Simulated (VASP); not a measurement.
# Ba2OsFeO6: results and run times by method

The system is a crystal of composition Ba2OsFeO6. A run at the r²SCAN level (10 atoms, 7×7×7 k mesh) took 19 min in VASP, with 1 MPI rank on an AMD EPYC 7R43 (Zen 3).

Cell: 10 atoms, space group Fm-3m, edges of 5.597 Å, angles of 60°, 12.40 Å³ per atom. Single point with forces, stress and populations, computed with VASP 6.6.1. Settings: plane waves to 600 eV with PAW (Ba_sv, Fe, O, Os); a 5×5×5 k mesh; spin-polarised. PBE took 33 min with 1 MPI rank on an Intel Xeon Platinum 8488C (Sapphire Rapids). Result: no gap, pressure 22.2 GPa, largest force 3.066 eV/Å, net moment 2.31 μB.

The forces show that the atoms are well away from equilibrium.

Another cell: 10 atoms, space group Fm-3m, edges of 5.673 Å, angles of 60°, 12.91 Å³ per atom. Single point with forces and stress, run with VASP 6.6.1. Settings: plane waves to 660 eV with PAW (Ba_sv, Fe, O, Os); a 7×7×7 k mesh; no spin polarisation. r²SCAN took 19 min with 1 MPI rank on an AMD EPYC 7R43 (Zen 3). Result: no gap, pressure 16.7 GPa, largest force 5.713 eV/Å.

The forces show that the atoms are well away from equilibrium. The time of r²SCAN includes a first step with PBE, which took 7.7 min.

Each step of the r²SCAN run was launched with `mpirun -np 1 vasp_std > vasp.out`.

Times are wall-clock times, each measured once on a shared host, where other jobs can slow it. Results belong to these settings; their convergence is not shown here.
